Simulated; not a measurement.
# CuNH4S: results and run times by method

CuNH4S has 7 atoms, and is taken here as neutral and with spin multiplicity 1. A run at the CCSD(T)/def2-TZVPP level (193 basis functions) needed 59 s, on 4 threads of an Arm Neoverse N1, building on an earlier run. Every run below took under five minutes.

Neighbour distances: Cu–S 2.10 Å, Cu–N 1.94 Å, S–H 1.35 Å, N–H 1.02 Å. Single points, computed with an electronic-structure code. Settings: no search from other starts. Each run used 4 threads of an Arm Neoverse N1.

| Method | Basis | Energy (hartree) | Correlation energy (hartree) | HOMO–LUMO gap (eV) | Dipole (D) | Wall time | Notes |
| --- | --- | --- | --- | --- | --- | --- | --- |
| BLYP-D4 | def2-TZVP (137 functions) | −2096.06518 | – | 2.52 | – | 1.7 s | started from an earlier run |
| PBE-D4 | def2-TZVP (137 functions) | −2095.50469 | – | 2.69 | 7.99 | 2.0 s | started from an earlier run; also forces |
| B97M-V | def2-TZVP (137 functions) | −2095.53094 | – | 3.07 | – | 6.5 s | started from an earlier run |
| r²SCAN-D4 | def2-TZVP (137 functions) | −2095.91360 | – | 3.47 | – | 3.7 s | started from an earlier run |
| HF | 6-31G (57 functions) | −2092.91809 | – | 10.28 | – | 0.45 s |  |
| B3LYP-D4 | def2-TZVP (137 functions) | −2096.06097 | – | 4.09 | – | 2.2 s | started from an earlier run |
| PBE0-D4 | def2-TZVP (137 functions) | −2095.53483 | – | 4.66 | – | 2.2 s | started from an earlier run |
| ωB97M-V | def2-TZVP (137 functions) | −2095.83665 | – | 8.19 | – | 7.5 s | started from an earlier run |
| B2PLYP | def2-TZVP (137 functions) | −2095.50449 | – | – | – | 3.6 s | 15 frozen orbitals; started from an earlier run |
| MP2 | def2-TZVP (137 functions) | −2094.18764 | −0.85640 | – | – | 1.5 s | 15 frozen orbitals; started from an earlier run |
| RPA@PBE | def2-TZVP (137 functions) | −2094.47348 | −1.20885 | – | – | 3.1 s | 15 frozen orbitals; started from an earlier run |
| CCSD(T) | def2-TZVPP (193 functions) | −2094.27920 | −0.94337 | – | – | 59 s | 15 frozen orbitals; started from an earlier run |

No ratio to PBE-D4/def2-TZVP is drawn for the higher levels, since the runs differ in settings.

The CCSD(T)/def2-TZVPP run was launched with `dft run in.yaml --threads 4 --pin off --events-out ev --progress --plain --max-ram 3916MiB`.

Each time is the wall time of a single run on a host shared with other jobs, which makes it rough. The times of the program are those of a development build of December 2026. The results hold for the settings shown, and need not be converged.
